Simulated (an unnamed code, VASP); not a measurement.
# Ga6As4P2 at 3 levels of theory: results, times and hardware

The system is an interface cell of composition Ga6As4P2. A run at the HSE06 level (12 atoms, 4×4×1 k mesh) took 10 s in the unnamed code, on one NVIDIA GB300 GPU and 8 threads of an Arm Neoverse V2.

Cell: 12 atoms, edges of 3.846, 3.846 and 17.121 Å, angles of 90°. Single points with forces, populations and analysis of states, run with the unnamed code. Settings: a 4×4×1 k mesh; no spin polarisation. Each run used one NVIDIA GB300 GPU and 8 threads of an Arm Neoverse V2.
- r²SCAN (plane waves to 500 eV with PAW): 2.2 s; gap 1.47 eV, largest force 0.034 eV/Å
- HSE06 (plane waves to 420 eV with PAW): 10 s; gap 1.80 eV, largest force 0.030 eV/Å

No ratio is drawn from the two times, since the runs differ in settings.

The cell is the same as above. Single points with forces and stress, computed with VASP 6.6.1. Settings: no spin polarisation. Each one ran with 1 MPI rank on an AMD EPYC (Zen 5).
- PBEsol (plane waves to 400 eV with PAW (As, Ga_d, P); 6×6×1 mesh): gap 0.94 eV, largest force 0.024 eV/Å
- r²SCAN (plane waves to 440 eV with PAW (As, Ga_d, P); 4×4×1 mesh): gap 1.46 eV, largest force 0.017 eV/Å

r²SCAN includes a first step with PBE.

Each step of the r²SCAN (VASP) run was launched with `mpirun -np 1 vasp_std > vasp.out`.

Times are wall-clock times, each measured once on a host shared with other jobs, which makes it rough. Other jobs may have used the GPU too. The unnamed code was a development build of December 2026, and later builds may differ in speed. Gaps lie between the cell's highest filled and lowest empty level on the k mesh. The results hold for the settings shown, and need not be converged.
